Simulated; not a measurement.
# How long does CCSD(T) take for CH4FOY?

CH4FOY (SMILES [CH3][Y]([OH])[F]) has 8 atoms, and is taken here as neutral and with spin multiplicity 3, which need not be its ground state. A run at the CCSD(T)/def2-SVP level (93 basis functions) needed 4.7 min, on 1 thread of an Arm Neoverse V1.

Neighbour distances include: Y–F 2.01 Å, Y–O 2.01 Å, Y–C 2.36 Å, O–H 0.95 Å. Single points, run with an electronic-structure code. Settings: def2-SVP (93 functions); unrestricted; core potential. Hardware for each run: 1 thread of an Arm Neoverse V1.

| Method | Energy (hartree) | Correlation energy (hartree) | Wall time | Notes |
| --- | --- | --- | --- | --- |
| SVWN5 | −252.08016 | – | 14 s |  |
| revPBE | −253.71331 | – | 25 s |  |
| r²SCAN | −253.66343 | – | 56 s |  |
| HF | −252.24815 | – | 12 s |  |
| PBE0 | −253.50789 | – | 35 s |  |
| MP2 | −252.93245 | −0.68430 | 9.3 s | 3 frozen orbitals |
| CCSD(T) | −252.97813 | −0.72999 | 4.7 min | 3 frozen orbitals |

No ratio to SVWN5 is drawn for the higher levels, because of different settings or searches for a lower state. MP2 gives 94 % of the correlation energy of CCSD(T).

The CCSD(T) run was launched with `dft run in.yaml --threads 1 --pin off --max-ram 2610MiB --events-out events.jsonl --progress --plain --runs-dir runs`.

Times are wall-clock times, each measured once on a host shared with other jobs, which makes it rough. The times of the program are those of a development build of December 2026. Unless noted, its times include a search for a lower state from other starts. The results hold for the settings shown, and need not be converged.
